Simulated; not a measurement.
# What HF and r²SCAN cost for GeSi2HF2

GeSi2HF2 (SMILES F[Si][SiH]=[Ge+][F]) has 6 atoms, and is taken here with a charge of +1 and with spin multiplicity 1. A run at the r²SCAN-D4/def2-SVP level (101 basis functions) took 8.2 s, on 1 thread of an Intel Xeon at 2.5 GHz (Skylake/Cascade Lake). Every run below took under ten seconds.

Neighbour distances include: Ge–Si 2.64 Å, Ge–F 1.78 Å, Si–Si 2.36 Å, Si–F 1.76 Å. Single points, computed with an electronic-structure code. Each one ran with 1 thread of an Intel Xeon at 2.5 GHz (Skylake/Cascade Lake).

| Method | Basis | Energy (hartree) | HOMO–LUMO gap (eV) | Wall time | Notes |
| --- | --- | --- | --- | --- | --- |
| r²SCAN-D4 | def2-SVP (101 functions) | −2855.23716 | 1.15 | 8.2 s | no search from other starts |
| HF | STO-3G (47 functions) | −2819.36458 | – | 4.2 s |  |

No cost ratio is given, since the runs differ in settings. A busy host probably lengthened the run of HF/STO-3G.

The r²SCAN-D4/def2-SVP run was launched with `dft run input.yaml --threads 1 --pin off --max-ram 2610MiB --events-out events.jsonl --progress --plain --runs-dir runs`.

Each time is the wall time of a single run on a host shared with other jobs, which makes it rough. The times of the program are those of a development build of December 2026. Unless noted, its times include a search for a lower state from other starts. Results belong to these settings; their convergence is not shown here.
